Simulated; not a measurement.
# What HF and r²SCAN cost for CH3F3SZr

CH3F3SZr has 9 atoms, and is taken here as neutral and with spin multiplicity 1. A run at the r²SCAN-D4/def2-SVP level (120 basis functions) took 9.9 s, on 2 threads of an Arm Neoverse V1. Every run below took under a minute.

Neighbour distances: Zr–S 2.55 Å, Zr–F 1.86 Å, Zr–C 2.33 Å, C–H 1.09 Å. Single points, computed with an electronic-structure code. Hardware for each run: 2 threads of an Arm Neoverse V1.

| Method | Basis | Energy (hartree) | Wall time | Notes |
| --- | --- | --- | --- | --- |
| r²SCAN-D4 | def2-SVP (120 functions) | −784.27709 | 9.9 s | no search from other starts; core potential |
| HF | STO-3G (59 functions) | −4229.84482 | 4.8 s |  |

No ratio is drawn from the two times, since the runs differ in settings.

The r²SCAN-D4/def2-SVP run was launched with `dft run input.yaml --threads 2 --pin off --max-ram 5220MiB --events-out events.jsonl --progress --plain --runs-dir runs`.

Times are wall-clock times, each measured once on a shared host, where other jobs can slow it. The program was a development build of December 2026, and later builds may differ in speed. Unless noted, its times include a search for a lower state from other starts. The results hold for the settings shown, and need not be converged.
